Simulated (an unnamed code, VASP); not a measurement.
# How long does HSE06 take for Mg33S31?

The system is a supercell of composition Mg33S31. A run at the HSE06 level (64 atoms, 1×1×1 shifted k mesh) finished in 13 s in the unnamed code, on one NVIDIA GB200 GPU and 8 threads of an Arm Neoverse V2.

Cell: 64 atoms, edges of 10.364 Å, angles of 90°, 17.39 Å³ per atom. Single point with forces, populations and analysis of states, run with the unnamed code. Settings: plane waves to 420 eV with PAW; a 1×1×1 shifted k mesh; no spin polarisation; symmetry off. HSE06 took 13 s on one NVIDIA GB200 GPU and 8 threads of an Arm Neoverse V2. Result: gap 1.45 eV, largest force 0.065 eV/Å.

The cell is the same as above. Single point with forces and stress, computed with VASP 6.6.1. Settings: plane waves to 400 eV with PAW (Mg, S); a 1×1×1 shifted k mesh; no spin polarisation; symmetry off. PBEsol result: gap 0.87 eV, pressure 1.0 GPa, largest force 0.043 eV/Å.

The HSE06 run was launched with `dft run in.yaml --threads 8 --pin off --max-ram 118750MiB --runs-dir r --events-out ev --progress --plain --backend cuda --devices 0, --max-vram 170GiB`.

Times are wall-clock times, each measured once on a shared host, where other jobs can slow it. Other jobs may have used the GPU too. The times of the unnamed code are those of a development build of December 2026. Gaps lie between the cell's highest filled and lowest empty level on the k mesh. The results hold for the settings shown, and need not be converged.
